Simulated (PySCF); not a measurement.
# C3H9Ra at 5 levels of theory: results, times and hardware

C3H9Ra has 13 atoms, and is taken here with a charge of −1 and with spin multiplicity 1. A run at the B3LYP level (127 basis functions) took 8.5 s in PySCF, on 2 threads of an Intel Xeon Platinum 8488C (Sapphire Rapids), building on an earlier run.

Neighbour distances: Ra–C 2.91 Å, C–H 1.11 to 1.12 Å. Single points with forces, computed with PySCF 2.14.0. Settings: Ra CRENBL with ECP78, C def2-SVP, H def2-SVP (127 functions); density fitting; started from an earlier run.
- revPBE: 8.0 s on 2 threads of an Arm Neoverse V1; energy −143.66857 hartree, HOMO–LUMO gap 1.42 eV
- M06-L: 13 s on 2 threads of an Arm Neoverse V1; energy −143.63683 hartree, HOMO–LUMO gap 2.11 eV
- HF: 3.3 s on 2 threads of an Arm Neoverse V1; energy −142.40588 hartree, HOMO–LUMO gap 6.67 eV
- B3LYP: 8.5 s on 2 threads of an Intel Xeon Platinum 8488C (Sapphire Rapids); energy −143.68863 hartree, HOMO–LUMO gap 2.50 eV
- TPSSh: 12 s on 2 threads of an Arm Neoverse V1; energy −143.69454 hartree, HOMO–LUMO gap 2.16 eV

No ratio to revPBE is drawn for M06-L, B3LYP or TPSSh, because of different hardware or a start from an earlier run. The highest filled level lies above zero in at least one run, where the extra charge is then held only by the finite basis.

The B3LYP run was launched with `OMP_NUM_THREADS=2 python run.py`.

Each time is the wall time of a single run on a shared host, where other jobs can slow it. The results hold for the settings shown, and need not be converged.
